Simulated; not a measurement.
# How long does CCSD(T) take for SnNH5?

SnNH5 has 7 atoms, and is taken here with a charge of −1 and with spin multiplicity 2. A run at the CCSD(T)/def2-TZVPD level (138 basis functions) finished in 39 s, on 4 threads of an Arm Neoverse V2, building on an earlier run. Every run below took under a minute.

Neighbour distances: Sn–N 2.04 Å, Sn–H 1.70 to 1.72 Å, N–H 1.02 Å. Single points, computed with an electronic-structure code. Settings: def2-TZVPD (138 functions); unrestricted; core potential. Hardware for each run: 4 threads of an Arm Neoverse V2.

| Method | Energy (hartree) | Correlation energy (hartree) | Wall time | Notes |
| --- | --- | --- | --- | --- |
| PBE-D4 | −271.95732 | – | 1.6 s | no search from other starts; started from an earlier run |
| r²SCAN-D4 | −272.07634 | – | 3.3 s | no search from other starts; started from an earlier run |
| PBE0-D4 | −271.96967 | – | 3.0 s |  |
| CCSD(T) | −271.26524 | −0.60646 | 39 s | 5 frozen orbitals; no search from other starts; started from an earlier run |

No ratio to PBE-D4 is drawn for r²SCAN-D4, PBE0-D4 or CCSD(T), because of different settings or a start from an earlier run. The highest filled level lies above zero in at least one run, where the extra charge is then held only by the finite basis.

The CCSD(T) run was launched with `dft run in.yaml --threads 4 --pin off --events-out ev --progress --plain --max-ram 3916MiB`.

Each time is the wall time of a single run on a shared host, where other jobs can slow it. The times of the program are those of a development build of December 2026. Unless noted, its times include a search for a lower state from other starts. Results belong to these settings; their convergence is not shown here.
